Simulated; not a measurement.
# Timings for C2H2F6GeO2: RPBE, ωB97X-V and more

C2H2F6GeO2 has 13 atoms, and is taken here with a charge of +1 and with spin multiplicity 2. A run at the ωB97X-V/def2-SVP level (182 basis functions) took 40 s, on 4 threads of an AMD EPYC 7R13 (Zen 3). Every run below took under a minute.

Neighbour distances: Ge–O 1.79 to 1.80 Å, C–F 1.32 to 1.35 Å, C–O 1.33 Å, Ge–H 1.52 Å. Single points, run with an electronic-structure code. Settings: unrestricted.

| Method | Basis | Energy (hartree) | Wall time | Hardware | Notes |
| --- | --- | --- | --- | --- | --- |
| RPBE | cc-pVTZ (371 functions) | −2903.73949 | 23 s | 1 × NVIDIA H100 + 4 threads, AMD EPYC 7R13 (Zen 3) | also forces |
| wPBEh | def2-mTZVPP (276 functions) | −2902.89412 | 35 s | 1 × NVIDIA H100 + 4 threads, AMD EPYC 7R13 (Zen 3) | also forces |
| ωB97X-V | def2-SVP (182 functions) | −2902.19249 | 40 s | 4 threads, AMD EPYC 7R13 (Zen 3) |  |

No ratio to RPBE/cc-pVTZ is drawn for ωB97X-V/def2-SVP, since the runs differ in hardware and settings.

The ωB97X-V/def2-SVP run was launched with `dft run in.yaml --threads 4 --pin off --events-out ev --progress --plain --max-ram 66560MiB --backend cpu`.

Times are wall-clock times, each measured once on a host shared with other jobs, which makes it rough. Other jobs may have used the GPU too. The times of the program are those of a development build of December 2026. Unless noted, its times include a search for a lower state from other starts. The results hold for the settings shown, and need not be converged.
